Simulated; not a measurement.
# What PBE and PBE0 cost for GeH2ClF

GeH2ClF has 5 atoms, and is taken here as neutral and with spin multiplicity 1. A geometry optimisation at the PBE0-D4/def2-SVP level (74 basis functions) took 62 s, on 1 thread of an Arm Neoverse V1. Every run below took under five minutes.

Neighbour distances at the start: Ge–Cl 2.19 Å, Ge–H 1.60 Å, F–H 0.92 Å. No bond of normal length joins GeHCl and HF, which come within 2.75 Å. Geometry optimisation, computed with an electronic-structure code. Settings: def2-SVP (74 functions). PBE0-D4 took 62 s on 1 thread of an Arm Neoverse V1. Result: energy −2637.27500 hartree, dipole 0.95 D.

Neighbour distances at the start: Ge–Cl 2.22 Å, Ge–H 1.62 Å, F–H 0.93 Å. No bond of normal length joins GeHCl and HF, which come within 2.75 Å. Geometry optimisation, run with an electronic-structure code. Settings: def2-SVP (74 functions). PBE took 35 s on 1 thread of an Arm Neoverse V1. Result: energy −2637.18297 hartree, dipole 0.90 D.

The PBE0-D4 run was launched with `dft run input.yaml --threads 1 --pin off --max-ram 2048MiB --backend cpu --events-out ev --progress --plain --runs-dir out`.

Times are wall-clock times, each measured once on a host shared with other jobs, which makes it rough. The program was a development build of December 2026, and later builds may differ in speed. Unless noted, its times include a search for a lower state from other starts. The results hold for the settings shown, and need not be converged.
